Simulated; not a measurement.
What BLYP and CCSD(T) cost for C2H6SSi

C2H6SSi (SMILES CC1[SiH2]S1) has 10 atoms, and is taken here as neutral and with spin multiplicity 1. A run at the CCSD(T)/def2-TZVPP level (230 basis functions) finished in 1.7 min, on 2 threads of an Arm Neoverse V1. Every run below took under five minutes.

Neighbour distances include: Si–S 2.09 Å, C–S 1.87 Å, Si–C 1.84 Å, C–C 1.51 Å. Single points, run with an electronic-structure code. Hardware for each run: 2 threads of an Arm Neoverse V1.

Method     Basis                       Energy (hartree)  Correlation energy (hartree)  HOMO–LUMO gap (eV)  Dipole (D)  Wall time  Notes
BLYP-D4    def2-TZVPP (230 functions)  −767.51916        –                             4.49                –           3.1 s
revPBE-D4  def2-TZVPP (230 functions)  −767.42661        –                             4.59                –           3.1 s
B97M-V     def2-TZVPP (230 functions)  −767.38717        –                             5.10                –           14 s
r²SCAN-D4  def2-TZVPP (230 functions)  −767.45613        –                             5.07                1.87        7.5 s      also forces
BHLYP-D4   def2-TZVPP (230 functions)  −767.51040        –                             8.45                –           4.5 s
HSE06-D4   def2-TZVPP (230 functions)  −767.18605        –                             5.79                –           4.6 s
PBE0-D4    def2-TZVPP (230 functions)  −767.20556        –                             6.56                –           4.4 s
PBE-QIDH   def2-TZVPP (230 functions)  −767.01631        –                             –                   –           8.0 s      12 frozen orbitals
MP2        def2-QZVPP (434 functions)  −766.45060        −0.68882                      –                   –           28 s       12 frozen orbitals
RPA@PBE    def2-TZVPP (230 functions)  −766.79431        −1.10475                      –                   –           7.0 s      12 frozen orbitals
CCSD(T)    def2-TZVPP (230 functions)  −766.45869        −0.72069                      –                   –           1.7 min    12 frozen orbitals

With matching settings and hardware, PBE-QIDH/def2-TZVPP took about 2.6 times as long as BLYP-D4/def2-TZVPP, RPA@PBE/def2-TZVPP about 2.3 times and CCSD(T)/def2-TZVPP about 33 times. No ratio to BLYP-D4/def2-TZVPP is drawn for r²SCAN-D4/def2-TZVPP or MP2/def2-QZVPP, since the runs differ in settings.

The CCSD(T)/def2-TZVPP run was launched with:
    dft run in.yaml --threads 2 --pin off --events-out ev --progress --plain --max-ram 4352MiB

Times are wall-clock times, each measured once on a host shared with other jobs, which makes it rough. The times of the program are those of a development build of December 2026. Unless noted, its times include a search for a lower state from other starts. The results hold for the settings shown, and need not be converged.
